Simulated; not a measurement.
# Na2H at 2 levels of theory: results, times and hardware

Na2H has 3 atoms, and is taken here with a charge of +1 and with spin multiplicity 1. A run at the CCSD(T)/def2-TZVPD level took 13 s, on 1 thread of an Arm Neoverse V2.

Neighbour distances: Na–Na 2.95 Å, Na–H 2.08 Å. Single point with forces, run with an electronic-structure code. Settings: def2-TZVPD. CCSD(T) took 13 s on 1 thread of an Arm Neoverse V2. Result: energy −324.42242 hartree, correlation energy −0.38049 hartree.

Another geometry was used too. Neighbour distances: Na–Na 2.82 Å, Na–H 1.64 Å. Single point with forces, computed with an electronic-structure code. Settings: def2-TZVPD. PBE-D4 took 2.9 s on 1 thread of an Arm Neoverse N1. Result: energy −324.68727 hartree.

The CCSD(T) run was launched with `dft run input.yaml --threads 1 --pin off --max-ram 2560MiB --backend cpu --events-out ev --progress --plain --runs-dir out`.

Each time is the wall time of a single run on a shared host, where other jobs can slow it. The times of the program are those of a development build of December 2026. Unless noted, its times include a search for a lower state from other starts. The results hold for the settings shown, and need not be converged.
